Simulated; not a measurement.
# What r²SCAN and CCSD(T) cost for Si2PN

Si2PN (SMILES [Si]=N[Si]#P) has 4 atoms, and is taken here as neutral and with spin multiplicity 1. A run at the CCSD(T)/def2-TZVPP level (157 basis functions) took 16 s, on 1 thread of an Arm Neoverse V1. Every run below took under a minute.

Neighbour distances: Si–P 1.96 Å, Si–N 1.59 to 1.67 Å. Single points, run with an electronic-structure code. Each run used 1 thread of an Arm Neoverse V1.
- PBE0 (def2-TZVPD, 166 functions; also forces): 7.5 s; energy −974.65759 hartree, HOMO–LUMO gap 3.37 eV, dipole 5.84 D
- CCSD(T) (def2-TZVPP, 157 functions; 16 frozen orbitals): 16 s; energy −973.64222 hartree, correlation energy −0.59231 hartree

No ratio is drawn from the two times, since the runs differ in settings.

Another geometry was used too. Neighbour distances: Si–P 2.02 Å, Si–N 1.62 to 1.67 Å. Single point, run with an electronic-structure code. Settings: def2-SVP (68 functions); no search from other starts. r²SCAN-D4 took 2.1 s on 1 thread of an Arm Neoverse V1. Result: energy −974.60713 hartree.

The CCSD(T)/def2-TZVPP run was launched with `dft run input.yaml --threads 1 --pin off --max-ram 2610MiB --events-out events.jsonl --progress --plain --runs-dir runs`.

Each time is the wall time of a single run on a shared host, where other jobs can slow it. The times of the program are those of a development build of December 2026. Unless noted, its times include a search for a lower state from other starts. The results hold for the settings shown, and need not be converged.
